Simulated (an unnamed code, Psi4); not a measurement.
# The cost of calculations on MgH2O2

MgH2O2 has 5 atoms, and is taken here with a charge of +1 and with spin multiplicity 2. A run at the CCSD(T)/def2-TZVPP level (122 basis functions) took 33 s in the unnamed code, on 4 threads of an Arm Neoverse V1.

Neighbour distances: Mg–O 1.77 Å, O–H 0.95 Å. Single points, run with the unnamed code. Settings: unrestricted. Each run used 4 threads of an Arm Neoverse V1.

| Method | Basis | Energy (hartree) | Correlation energy (hartree) | Wall time | Notes |
| --- | --- | --- | --- | --- | --- |
| PBE-D4 | def2-TZVPP (122 functions) | −351.24306 | – | 4.8 s |  |
| r²SCAN-D4 | def2-TZVPP (122 functions) | −351.42486 | – | 13 s |  |
| B3LYP-D4 | def2-TZVPP (122 functions) | −351.53933 | – | 3.7 s |  |
| PBE0-D4 | def2-TZVPP (122 functions) | −351.24310 | – | 3.8 s |  |
| ωB97M-V | def2-TZVPP (122 functions) | −351.43651 | – | 16 s |  |
| B2PLYP | def2-TZVPP (122 functions) | −351.34465 | – | 6.5 s | 3 frozen orbitals |
| MP2 | def2-QZVPP (237 functions) | −351.03590 | −0.70114 | 23 s | 3 frozen orbitals |
| CCSD(T) | def2-TZVPP (122 functions) | −350.97470 | −0.65795 | 33 s | 3 frozen orbitals |

No ratio to PBE-D4/def2-TZVPP is drawn for the higher levels, because of different settings or searches for a lower state.

Another geometry was used too. Neighbour distances: Mg–O 1.72 Å, O–H 0.95 Å. Single points with forces, run with Psi4 1.11. Settings: def2-TZVP (106 functions); unrestricted. Each one ran with 1 thread of an Intel Xeon 6975P-C (Granite Rapids).

| Method | Energy (hartree) |
| --- | --- |
| BLYP | −351.50186 |
| M06-L | −351.48262 |
| B3LYP | −351.52219 |

The CCSD(T)/def2-TZVPP run was launched with `dft run in.yaml --threads 4 --pin off --events-out ev --progress --plain --max-ram 10444MiB`.

Times are wall-clock times, each measured once on a host shared with other jobs, which makes it rough. The times of the unnamed code are those of a development build of December 2026. Unless noted, its times include a search for a lower state from other starts. The results hold for the settings shown, and need not be converged.
